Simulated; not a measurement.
# Mg9: results and run times by method

Mg9 has 9 atoms, and is taken here with a charge of +1 and with spin multiplicity 2. A run at the RPA@PBE/def2-TZVP level (288 basis functions) finished in 38 s, on 4 threads of an Arm Neoverse V2, building on an earlier run. Every run below took under five minutes.

Neighbour distances: Mg–Mg 2.98 to 3.40 Å. Single points, computed with an electronic-structure code. Settings: unrestricted; no search from other starts. Each one ran with 4 threads of an Arm Neoverse V2.

| Method | Basis | Energy (hartree) | Correlation energy (hartree) | Wall time | Notes |
| --- | --- | --- | --- | --- | --- |
| LDA | def2-TZVP (288 functions) | −1792.10356 | – | 7.0 s | started from an earlier run |
| PBE | def2-TZVP (288 functions) | −1799.47649 | – | 15 s | started from an earlier run; also forces |
| r²SCAN | def2-TZVP (288 functions) | −1800.31281 | – | 1.9 min | started from an earlier run |
| HF | STO-3G (81 functions) | −1773.29817 | – | 1.1 s |  |
| BHLYP | def2-TZVP (288 functions) | −1800.50283 | – | 27 s | started from an earlier run |
| PBE0 | def2-TZVP (288 functions) | −1799.62451 | – | 28 s | started from an earlier run |
| r²SCAN0 | def2-TZVP (288 functions) | −1800.25969 | – | 1.7 min | started from an earlier run |
| MP2 | def2-TZVP (288 functions) | −1798.06202 | −1.79233 | 54 s | 9 frozen orbitals; started from an earlier run |
| RPA@PBE | def2-TZVP (288 functions) | −1798.99442 | −2.78857 | 38 s | 9 frozen orbitals; started from an earlier run |

No ratio to PBE/def2-TZVP is drawn for the higher levels, since the runs differ in settings. ⟨S²⟩ of the unrestricted determinant reaches 2.17, against 0.75 for a pure spin state.

The RPA@PBE/def2-TZVP run was launched with `dft run in.yaml --threads 4 --pin off --events-out ev --progress --plain --max-ram 4787MiB`.

Times are wall-clock times, each measured once on a host shared with other jobs, which makes it rough. The times of the program are those of a development build of December 2026. The results hold for the settings shown, and need not be converged.
